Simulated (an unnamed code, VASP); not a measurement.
# TiTaSb3: results and run times by method

The system is a crystal of composition TiTaSb3. A relaxation of cell and atoms at the r²SCAN+rVV10 level (10 atoms, 4×4×4 k mesh) needed 97 s in the unnamed code, on 4 threads of an Arm Neoverse V2.

Starting cell: 10 atoms, space group R-3, edges of 7.472 Å, angles of 52.3°, 24.14 Å³ per atom. Relaxation of cell and atoms, run with the unnamed code. Settings: plane waves to 500 eV with PAW; a 4×4×4 k mesh; no spin polarisation. r²SCAN+rVV10 took 97 s on 4 threads of an Arm Neoverse V2. Result: relaxed volume 24.82 Å³/atom, no gap.

The cell is the same as at the start above. Single point with forces and stress, computed with VASP 6.6.1. Settings: plane waves to 500 eV with PAW (Sb, Ta_pv, Ti_sv); a 4×4×4 k mesh; no spin polarisation. PBEsol result: no gap, pressure 0.1 GPa, largest force 0.018 eV/Å.

The r²SCAN+rVV10 run was launched with `dft run input.yaml --threads 4 --pin off --max-ram 4608MiB --backend cpu --events-out ev --progress --plain --runs-dir out`.

Times are wall-clock times, each measured once on a shared host, where other jobs can slow it. The times of the unnamed code are those of a development build of December 2026. The results hold for the settings shown, and need not be converged.
